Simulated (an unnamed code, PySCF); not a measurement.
Si2H5O2Br: results and run times by method

Si2H5O2Br (SMILES O[SiH](Br)O[SiH3]) has 10 atoms, and is taken here as neutral and with spin multiplicity 1. A run at the CCSD(T)/def2-TZVPP level (264 basis functions) finished in 3.7 min in the unnamed code, on 4 threads of an AMD EPYC 7B13 (Zen 3).

Neighbour distances: Si–Br 2.23 Å, Si–O 1.62 to 1.65 Å, Si–H 1.47 to 1.48 Å, O–H 0.96 Å. Single points, run with the unnamed code. Each run used 4 threads of an AMD EPYC 7B13 (Zen 3).

Method        Basis                        Energy (hartree)  Correlation energy (hartree)  HOMO–LUMO gap (eV)  Dipole (D)  Wall time  Notes
LDA           def2-TZVPP (264 functions)   −3299.89593       –                             6.27                –           1.5 s
revPBE-D4     def2-TZVPP (264 functions)   −3306.49619       –                             6.43                –           2.2 s
B97M-V        def2-TZVPP (264 functions)   −3306.22283       –                             7.01                –           7.5 s
r²SCAN-D4     def2-TZVPP (264 functions)   −3306.74222       –                             7.18                1.26        4.4 s      also forces
HF            def2-mTZVPP (163 functions)  −3303.19565       –                             –                   –           1.1 s
CAM-B3LYP-D4  def2-TZVPP (264 functions)   −3306.98384       –                             10.88               –           4.4 s
HSE06-D4      def2-TZVPP (264 functions)   −3306.16363       –                             7.82                –           3.9 s
PBE0-D4       def2-TZVPP (264 functions)   −3306.17969       –                             8.60                –           3.6 s
B2PLYP        def2-TZVPP (264 functions)   −3306.16241       –                             –                   –           6.0 s      21 frozen orbitals
MP2           def2-QZVPP (493 functions)   −3304.66752       −1.36641                      –                   –           24 s       21 frozen orbitals
RPA@PBE       def2-TZVPP (264 functions)   −3304.73051       −1.57945                      –                   –           5.5 s      21 frozen orbitals
CCSD(T)       def2-TZVPP (264 functions)   −3304.28508       −1.06009                      –                   –           3.7 min    21 frozen orbitals

On like hardware and at like settings, B2PLYP/def2-TZVPP took about 4.1 times as long as LDA/def2-TZVPP, RPA@PBE/def2-TZVPP about 3.8 times and CCSD(T)/def2-TZVPP about 150 times. No ratio to LDA/def2-TZVPP is drawn for r²SCAN-D4/def2-TZVPP or MP2/def2-QZVPP, since the runs differ in settings.

The geometry is the same as above. Single points, computed with PySCF 2.14.0. Each run used 1 thread of an Intel Xeon at 2.7 GHz.

Method  Basis                     Energy (hartree)  Correlation energy (hartree)  HOMO–LUMO gap (eV)  Dipole (D)  Notes
PBE     cc-pVDZ (116 functions)   −3305.86292       –                             6.55                1.32        also forces
HF      def2-SVP (121 functions)  −3302.49147       –                             15.56               1.40        also forces
PBE0    def2-SVP (121 functions)  −3305.44816       –                             8.98                1.37        also forces
CCSD    def2-SVP (121 functions)  −3303.31844       −0.82697                      –                   –           21 frozen orbitals

The CCSD(T)/def2-TZVPP run was launched with:
    dft run in.yaml --threads 4 --pin off --events-out ev --progress --plain --max-ram 10444MiB

Each time is the wall time of a single run on a shared host, where other jobs can slow it. The unnamed code was a development build of December 2026, and later builds may differ in speed. Unless noted, its times include a search for a lower state from other starts. Results belong to these settings; their convergence is not shown here.
